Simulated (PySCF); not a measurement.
Timings for C3H5O5S: revPBE, PBE0 and more

C3H5O5S (SMILES CC(=O)OCS(=O)(=O)[O-]) has 14 atoms, and is taken here with a charge of −1 and with spin multiplicity 1. An NMR calculation at the PBE0/IGLO-II level (241 basis functions) finished in 34 s in PySCF, on 1 thread of an Arm Neoverse V1. Every run below took under a minute.

Neighbour distances include: S–O 1.45 to 1.47 Å, C–S 1.86 Å, C–O 1.21 to 1.40 Å, C–C 1.51 Å. NMR calculations, run with PySCF 2.14.0 (with in-house routines). Settings: density fitting. Hardware for each run: 1 thread of an Arm Neoverse V1.

Method    Basis                     Mean C shielding (ppm)  Mean H shielding (ppm)  HOMO–LUMO gap (eV)  Wall time  Notes
revPBE    6-31G* (140 functions)    104.4                   29.52                   4.56                15 s       continuum solvent, cyclohexane
PBE0      IGLO-II (241 functions)   92.6                    29.04                   6.86                34 s       also field gradients
mPW1PW91  pcSseg-1 (185 functions)  85.7                    28.31                   7.63                27 s       continuum solvent, tetrahydrofuran; also field gradients

No ratio to revPBE/6-31G* is drawn for PBE0/IGLO-II or mPW1PW91/pcSseg-1, since the runs differ in settings.

Times are wall-clock times, each measured once on a shared host, where other jobs can slow it. The results hold for the settings shown, and need not be converged.
